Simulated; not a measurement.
# How long does B3LYP take for AlSiH5S?

AlSiH5S has 8 atoms, and is taken here with a charge of −1 and with spin multiplicity 2. A run at the B3LYP/x2c-TZVPPall level (196 basis functions) needed 12 s, on 2 threads of an Arm Neoverse V1. Every run below took under five minutes.

Neighbour distances include: Si–S 2.15 Å, Al–Si 2.46 Å, S–H 1.34 Å, Si–H 1.49 Å. Single point, computed with an electronic-structure code. Settings: cc-pVTZ-DK (172 functions); unrestricted. ωB97X-V took 86 s on 2 threads of an Arm Neoverse V1. Result: energy −935.16846 hartree.

Another geometry was used too. Neighbour distances include: Si–S 2.41 Å, Al–Si 2.75 Å, S–H 1.51 Å, Si–H 1.67 Å. The geometry need not be a minimum. Single point with forces, run with an electronic-structure code. Settings: x2c-TZVPPall (196 functions); unrestricted. B3LYP took 12 s on 2 threads of an Arm Neoverse V1. Result: energy −935.32895 hartree.

The B3LYP/x2c-TZVPPall run was launched with `dft run in.yaml --threads 2 --pin off --events-out ev --progress --plain --max-ram 4352MiB`.

Times are wall-clock times, each measured once on a host shared with other jobs, which makes it rough. The program was a development build of December 2026, and later builds may differ in speed. Unless noted, its times include a search for a lower state from other starts. The results hold for the settings shown, and need not be converged.
